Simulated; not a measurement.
# How long does CCSDT(Q) take for BSiP?

BSiP has 3 atoms, and is taken here as neutral and with spin multiplicity 3, which need not be its ground state. A run at the CCSDT(Q)/cc-pVDZ level (50 basis functions) finished in 60 s, on 1 thread of an Arm Neoverse V1. Every run below took under five minutes.

Neighbour distances: Si–P 2.01 Å, B–Si 1.86 Å. Single points, computed with an electronic-structure code.

| Method | Basis | Energy (hartree) | Correlation energy (hartree) | Dipole (D) | Wall time | Hardware | Notes |
| --- | --- | --- | --- | --- | --- | --- | --- |
| PBE | cc-pVDZ (50 functions) | −655.14790 | – | – | 8.0 s | 1 thread, Arm Neoverse V1 | unrestricted |
| r²SCAN | cc-pVDZ (50 functions) | −655.42346 | – | 1.09 | 24 s | 1 thread, Arm Neoverse V1 | unrestricted; also forces |
| HF | cc-pVDZ (50 functions) | −654.17951 | – | – | 3.9 s | 1 thread, Arm Neoverse V1 | unrestricted |
| B3LYP | cc-pVDZ (50 functions) | −655.51762 | – | – | 4.1 s | 1 thread, Arm Neoverse V1 | unrestricted |
| BHLYP | cc-pVDZ (50 functions) | −655.46015 | – | – | 8.5 s | 1 thread, Arm Neoverse V1 | unrestricted |
| ωB97X-V | cc-pVDZ (50 functions) | −655.35065 | – | – | 19 s | 1 thread, Arm Neoverse V1 | unrestricted |
| B2PLYP | cc-pVDZ (50 functions) | −655.19309 | – | – | 7.0 s | 1 thread, Arm Neoverse V1 | 11 frozen orbitals; unrestricted |
| MP2 | def2-mTZVP (63 functions) | −654.38896 | −0.23382 | – | 3.5 s | 1 thread, Arm Neoverse V1 | 11 frozen orbitals; restricted open-shell |
| RPA@PBE | cc-pVDZ (50 functions) | −654.57498 | −0.44844 | – | 13 s | 1 thread, Arm Neoverse V1 | 11 frozen orbitals; unrestricted |
| SC-NEVPT2(12,7) | cc-pVDZ (50 functions) | −654.35295 | – | – | 0.63 s | 1 thread, Arm Neoverse V1 | frozen core; restricted open-shell; no search from other starts; density fitting |
| CCSD | cc-pVDZ (50 functions) | −654.43117 | −0.25166 | – | 26 s | 1 thread, Arm Neoverse V1 | 11 frozen orbitals; unrestricted |
| CCSD(T) | cc-pVDZ (50 functions) | −654.45111 | −0.29518 | – | 14 s | 1 thread, Arm Neoverse V1 | 11 frozen orbitals; restricted open-shell; also forces |
| CCSD(T) | cc-pVTZ (98 functions) | −654.53546 | −0.35549 | – | 43 s | 1 × NVIDIA H100 + 2 threads, AMD EPYC 7R13 (Zen 3) | 11 frozen orbitals; restricted open-shell; also forces |
| CCSDT(Q) | cc-pVDZ (50 functions) | −654.45606 | −0.30013 | – | 60 s | 1 thread, Arm Neoverse V1 | 11 frozen orbitals; restricted open-shell |

No ratio to PBE/cc-pVDZ is drawn for the higher levels, because of different hardware or settings or searches for a lower state. ⟨S²⟩ of the unrestricted determinant reaches 2.77, against 2.00 for a pure spin state. CCSDT(Q)/cc-pVDZ lies 4.95 millihartree below CCSD(T)/cc-pVDZ. The T1 diagnostic reaches 0.077, so coupled cluster is less dependable here than usual.

The CCSDT(Q)/cc-pVDZ run was launched with `dft run in.yaml --threads 1 --pin off --events-out ev --progress --plain --max-ram 2393MiB`.

Each time is the wall time of a single run on a shared host, where other jobs can slow it. Other jobs may have used the GPU too. The program was a development build of December 2026, and later builds may differ in speed. Unless noted, its times include a search for a lower state from other starts. The results hold for the settings shown, and need not be converged.
